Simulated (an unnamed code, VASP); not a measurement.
# The cost of calculations on In9Ga7As7P9

The system is a periodic cell of composition In9Ga7As7P9. A run at the HSE06 level (64 atoms, 1×1×1 k mesh) finished in 47 s in the unnamed code, on one NVIDIA GB300 GPU and 8 threads of an Arm Neoverse V2.

Cell: 64 atoms, space group P1, edges of 11.571 Å, angles of 90°, 24.20 Å³ per atom. Single point with forces, populations and analysis of states, run with the unnamed code. Settings: plane waves to 420 eV with PAW; a 1×1×1 k mesh; no spin polarisation. HSE06 took 47 s on one NVIDIA GB300 GPU and 8 threads of an Arm Neoverse V2. Result: gap 1.25 eV, largest force 0.095 eV/Å.

The cell is the same as above. Single point with forces and stress, computed with VASP 6.6.1. Settings: plane waves to 500 eV with PAW (As, Ga_d, In_d, P); a 1×1×1 shifted k mesh; no spin polarisation; PBEsol. Result: gap 1.48 eV, pressure 0.0 GPa, largest force 0.019 eV/Å.

Times are wall-clock times, each measured once on a shared host, where other jobs can slow it. Other jobs may have used the GPU too. The unnamed code was a development build of December 2026, and later builds may differ in speed. Gaps are read on the k mesh, which can miss the band edges. The results hold for the settings shown, and need not be converged.
